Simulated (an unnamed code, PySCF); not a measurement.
# C2H7NOSi at 6 levels of theory: results, times and hardware

C2H7NOSi (SMILES COC=N[SiH3]) has 12 atoms, and is taken here as neutral and with spin multiplicity 1. An NMR calculation at the B3LYP/pcSseg-2 level (285 basis functions) needed 31 s in PySCF, on 1 thread of an Arm Neoverse V1.

Neighbour distances include: Si–N 1.71 Å, C–O 1.34 to 1.41 Å, C–N 1.25 Å, Si–H 1.49 to 1.50 Å. NMR calculations, run with PySCF 2.14.0 (with in-house routines). Settings: pcSseg-2 (285 functions); density fitting. Each one ran with 1 thread of an Arm Neoverse V1.
- OPBE: 47 s; mean C shielding 82.1 ppm, mean H shielding 26.28 ppm, HOMO–LUMO gap 4.65 eV
- PBE: 47 s; mean C shielding 74.0 ppm, mean H shielding 26.19 ppm, HOMO–LUMO gap 4.58 eV
- B3LYP: 31 s; mean C shielding 72.6 ppm, mean H shielding 26.56 ppm, HOMO–LUMO gap 6.53 eV
- BHandHLYP: 35 s; mean C shielding 77.4 ppm, mean H shielding 26.77 ppm, HOMO–LUMO gap 9.46 eV
- PBE0: 37 s; mean C shielding 77.6 ppm, mean H shielding 26.41 ppm, HOMO–LUMO gap 6.99 eV

At the same numerical settings on the same kind of machine, B3LYP took about 0.67 times as long as PBE. A ratio under one can come from fewer iterations or a quieter host. No ratio to PBE is drawn for BHandHLYP or PBE0, because of possibly different loads on the hosts.

Neighbour distances at the start include: Si–N 1.71 Å, C–O 1.34 to 1.44 Å, C–N 1.30 Å, Si–H 1.44 to 1.50 Å. Geometry optimisation, run with the unnamed code. Settings: def2-SVP (109 functions), r²SCAN. Result: energy −499.49073 hartree, dipole 1.11 D.

The r²SCAN/def2-SVP run was launched with `dft run input.yaml --threads 2 --pin off --max-ram 3072MiB --backend cpu --events-out ev --progress --plain --runs-dir out`.

Each time is the wall time of a single run on a host shared with other jobs, which makes it rough. The unnamed code was a development build of December 2026. The results hold for the settings shown, and need not be converged.
